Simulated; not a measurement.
LiGa at 12 levels of theory: results, times and hardware

LiGa has 2 atoms, and is taken here with a charge of +1 and with spin multiplicity 2. A run at the CCSDT/cc-pVQZ level (123 basis functions) took 2.2 min, on 1 thread of an AMD EPYC 7B13 (Zen 3). Every run below took under five minutes.

Neighbour distances: Li–Ga 3.07 Å. Single points, computed with an electronic-structure code. Each run used 1 thread of an AMD EPYC 7B13 (Zen 3).

Method         Basis                    Energy (hartree)  Correlation energy (hartree)  Wall time  Notes
PBE            cc-pVQZ (123 functions)  −1931.85916       –                             6.0 s      unrestricted
r²SCAN         cc-pVQZ (123 functions)  −1932.15481       –                             6.5 s      unrestricted
HF             cc-pVQZ (123 functions)  −1930.54499       –                             4.0 s      unrestricted
B3LYP          cc-pVQZ (123 functions)  −1932.23414       –                             4.0 s      unrestricted
PBE0           cc-pVQZ (123 functions)  −1931.90162       –                             3.6 s      unrestricted
ωB97M-V        cc-pVQZ (123 functions)  −1932.06250       –                             13 s       unrestricted
B2PLYP         cc-pVQZ (123 functions)  −1931.75005       –                             6.5 s      15 frozen orbitals; unrestricted
RPA@PBE        cc-pVQZ (123 functions)  −1930.62387       −0.10049                      8.0 s      15 frozen orbitals; unrestricted
MRCISD+Q(3,5)  STO-3G (23 functions)    −1908.15626       –                             1.2 s      frozen core; restricted open-shell
CCSD(T)        cc-pVQZ (123 functions)  −1930.59260       −0.04758                      15 s       15 frozen orbitals; unrestricted
CCSDT          cc-pVQZ (123 functions)  −1930.59287       −0.04785                      2.2 min    15 frozen orbitals; unrestricted
CCSDT(Q)       cc-pVDZ (41 functions)   −1930.51559       −0.04302                      3.1 s      15 frozen orbitals; unrestricted

No ratio to PBE/cc-pVQZ is drawn for the higher levels, because of different settings or searches for a lower state. CCSDT/cc-pVQZ lies 0.27 millihartree below CCSD(T)/cc-pVQZ.

The CCSDT/cc-pVQZ run was launched with:
    dft run in.yaml --threads 1 --pin off --events-out ev --progress --plain --max-ram 2393MiB

Times are wall-clock times, each measured once on a host shared with other jobs, which makes it rough. The program was a development build of December 2026, and later builds may differ in speed. Unless noted, its times include a search for a lower state from other starts. The results hold for the settings shown, and need not be converged.
